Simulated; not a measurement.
# How long does CCSD(T) take for CuI?

CuI has 2 atoms, and is taken here with a charge of +1 and with spin multiplicity 2. A run at the CCSD(T)/def2-QZVPP level (182 basis functions) finished in 30 s, on one NVIDIA H100 GPU and 2 threads of an AMD EPYC 7R13 (Zen 3). Every run below took under a minute.

Neighbour distances: Cu–I 2.38 Å. Single points, computed with an electronic-structure code. Settings: unrestricted; core potential.

| Method | Basis | Energy (hartree) | Correlation energy (hartree) | Wall time | Hardware | Notes |
| --- | --- | --- | --- | --- | --- | --- |
| PBE-D4 | def2-TZVPP (114 functions) | −1937.69388 | – | 13 s | 2 threads, AMD EPYC 7R13 (Zen 3) |  |
| r²SCAN-D4 | def2-TZVPP (114 functions) | −1938.04736 | – | 19 s | 2 threads, AMD EPYC 7R13 (Zen 3) |  |
| B3LYP-D4 | def2-TZVPP (114 functions) | −1938.09124 | – | 3.9 s | 2 threads, AMD EPYC 7R13 (Zen 3) |  |
| PBE0-D4 | def2-TZVPP (114 functions) | −1937.71638 | – | 2.9 s | 2 threads, AMD EPYC 7R13 (Zen 3) |  |
| ωB97M-V | def2-TZVPP (114 functions) | −1937.84172 | – | 10 s | 2 threads, AMD EPYC 7R13 (Zen 3) |  |
| B2PLYP | def2-TZVPP (114 functions) | −1937.50065 | – | 4.5 s | 2 threads, AMD EPYC 7R13 (Zen 3) | 13 frozen orbitals |
| CCSD(T) | def2-TZVPP (114 functions) | −1936.25169 | −0.88635 | 30 s | 1 × NVIDIA H100 + 2 threads, AMD EPYC 7R13 (Zen 3) | 13 frozen orbitals |
| CCSD(T) | def2-QZVPP (182 functions) | −1936.47581 | −1.06818 | 30 s | 1 × NVIDIA H100 + 2 threads, AMD EPYC 7R13 (Zen 3) | 13 frozen orbitals |

No ratio to PBE-D4/def2-TZVPP is drawn for the higher levels, because of different hardware or settings or searches for a lower state.

The CCSD(T)/def2-QZVPP run was launched with `dft run in.yaml --threads 2 --pin off --events-out ev --progress --plain --max-ram 32768MiB --backend cuda --devices 0, --max-vram 18GiB`.

Each time is the wall time of a single run on a host shared with other jobs, which makes it rough. Other jobs may have used the GPU too. The times of the program are those of a development build of December 2026. Unless noted, its times include a search for a lower state from other starts. The results hold for the settings shown, and need not be converged.
